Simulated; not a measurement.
# Sn8O15Cl at 3 levels of theory: results, times and hardware

The system is a supercell of composition Sn8O15Cl. A run at the HSE06 level (24 atoms, 1×1×1 shifted k mesh) needed 45 s, on 8 threads of an Arm Neoverse V2, building on an earlier run.

Cell: 24 atoms, edges of 6.827, 6.827 and 6.476 Å, angles of 90°, 12.58 Å³ per atom. Single points with forces, run with an electronic-structure code. Settings: a 1×1×1 shifted k mesh; spin-polarised; total moment held. Each run used 8 threads of an Arm Neoverse V2.
- PBE (plane waves to 550 eV with PAW (an earlier set)): 5.0 s; gap 0.10 eV, largest force 0.011 eV/Å, net moment 1.00 μB
- r²SCAN (plane waves to 500 eV with PAW (an earlier set)): 7.3 s; gap 0.16 eV, largest force 0.177 eV/Å, net moment 1.00 μB
- HSE06 (plane waves to 420 eV with PAW (an earlier set); started from an earlier run; also populations, field gradients and analysis of states): 45 s; gap 0.68 eV, largest force 0.277 eV/Å, net moment 1.00 μB

No ratio to PBE is drawn for r²SCAN or HSE06, since the runs differ in settings. At one k point in this cell, the results of HSE06 may be off.

The HSE06 run was launched with `dft run input.yaml --threads 8 --pin off --max-ram 19783MiB --backend cpu --events-out ev --progress --plain --runs-dir out`.

Times are wall-clock times, each measured once on a shared host, where other jobs can slow it. The program was a development build of December 2026, and later builds may differ in speed. With spin, its times can include a search for a lower state. Gaps lie between the cell's highest filled and lowest empty level on the k mesh. The 1×1×1 mesh is coarse, and a denser one would cost more. Results belong to these settings; their convergence is not shown here.
